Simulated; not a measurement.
# Timings for C5H5ClNP: r²SCAN, CCSD(T) and more

C5H5ClNP (SMILES Cc1nc(Cl)ccp1) has 13 atoms, and is taken here as neutral and with spin multiplicity 1. A run at the CCSD(T)/def2-SVP level (145 basis functions) needed 29 s, on 4 threads of an Arm Neoverse V1. Every run below took under a minute.

Neighbour distances include: C–Cl 1.74 Å, C–P 1.74 to 1.76 Å, C–N 1.31 to 1.33 Å, C–C 1.38 to 1.50 Å. Single points, run with an electronic-structure code. Each one ran with 4 threads of an Arm Neoverse V1.

| Method | Basis | Energy (hartree) | Correlation energy (hartree) | Wall time | Notes |
| --- | --- | --- | --- | --- | --- |
| MP2 | def2-TZVPP (340 functions) | −1048.35645 | −1.33111 | 13 s | 16 frozen orbitals |
| CCSD(T) | def2-SVP (145 functions) | −1047.64138 | −1.16763 | 29 s | 16 frozen orbitals |

No cost ratio is given, since the runs differ in settings.

Another geometry was used too. Neighbour distances include: C–Cl 1.73 Å, C–P 1.74 to 1.76 Å, C–N 1.31 Å, C–C 1.38 to 1.50 Å. Single point, computed with an electronic-structure code. Settings: def2-SVP (145 functions); no search from other starts. r²SCAN-D4 took 2.4 s on 4 threads of an Arm Neoverse V1. Result: energy −1049.20626 hartree.

The CCSD(T)/def2-SVP run was launched with `dft run input.yaml --threads 4 --pin off --max-ram 7830MiB --events-out events.jsonl --progress --plain --runs-dir runs`.

Times are wall-clock times, each measured once on a host shared with other jobs, which makes it rough. The program was a development build of December 2026, and later builds may differ in speed. Unless noted, its times include a search for a lower state from other starts. The results hold for the settings shown, and need not be converged.
